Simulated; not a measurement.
# Cu5 at 6 levels of theory: results, times and hardware

Cu5 has 5 atoms, and is taken here with a charge of +1 and with spin multiplicity 5, which need not be its ground state. A run at the MP2/def2-TZVP level (225 basis functions) needed 49 s, on 4 threads of an Arm Neoverse V2, building on an earlier run. Every run below took under five minutes.

Neighbour distances: Cu–Cu 2.39 to 2.51 Å. Single points, run with an electronic-structure code. Settings: unrestricted; no search from other starts. Hardware for each run: 4 threads of an Arm Neoverse V2.
- PBE-D4 (def2-TZVP, 225 functions; started from an earlier run): 30 s; energy −8201.19908 hartree
- r²SCAN-D4 (def2-TZVP, 225 functions; started from an earlier run): 77 s; energy −8202.32988 hartree
- HF (STO-3G, 90 functions): 13 s; energy −8102.57226 hartree
- PBE0-D4 (def2-TZVP, 225 functions; started from an earlier run): 79 s; energy −8201.12956 hartree
- B2PLYP (def2-TZVP, 225 functions; 45 frozen orbitals; started from an earlier run): 1.9 min; energy −8200.80422 hartree
- MP2 (def2-TZVP, 225 functions; 45 frozen orbitals; started from an earlier run): 49 s; energy −8196.48908 hartree, correlation energy −2.05963 hartree

No ratio to PBE-D4/def2-TZVP is drawn for the higher levels, because of a start from an earlier run. ⟨S²⟩ of the unrestricted determinant reaches 11.10, against 6.00 for a pure spin state.

The MP2/def2-TZVP run was launched with `dft run in.yaml --threads 4 --pin off --events-out ev --progress --plain --max-ram 8704MiB`.

Each time is the wall time of a single run on a host shared with other jobs, which makes it rough. The times of the program are those of a development build of December 2026. The results hold for the settings shown, and need not be converged.
